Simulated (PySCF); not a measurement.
C2HfN2: results and run times by method

C2HfN2 has 5 atoms, and is taken here with a charge of +2 and with spin multiplicity 1. A run at the CAM-B3LYP level (88 basis functions) needed 4.0 s in PySCF, on 2 threads of an Intel Xeon Platinum 8581C (Emerald Rapids), building on an earlier run. Every run below took under ten seconds.

Neighbour distances: Hf–C 2.05 Å, C–N 1.18 Å. Single points with forces, computed with PySCF 2.14.0. Settings: Hf def2-SVP with ECP60, C def2-SVP, N def2-SVP (88 functions); density fitting; started from an earlier run. Each one ran with 2 threads of an Intel Xeon Platinum 8581C (Emerald Rapids).

Method     Energy (hartree)  HOMO–LUMO gap (eV)  Wall time
BLYP       −232.62733        2.09                3.8 s
CAM-B3LYP  −232.50265        6.47                4.0 s

No cost ratio is given, because of a start from an earlier run.

The CAM-B3LYP run was launched with:
    OMP_NUM_THREADS=2 python run.py

Each time is the wall time of a single run on a host shared with other jobs, which makes it rough. Results belong to these settings; their convergence is not shown here.
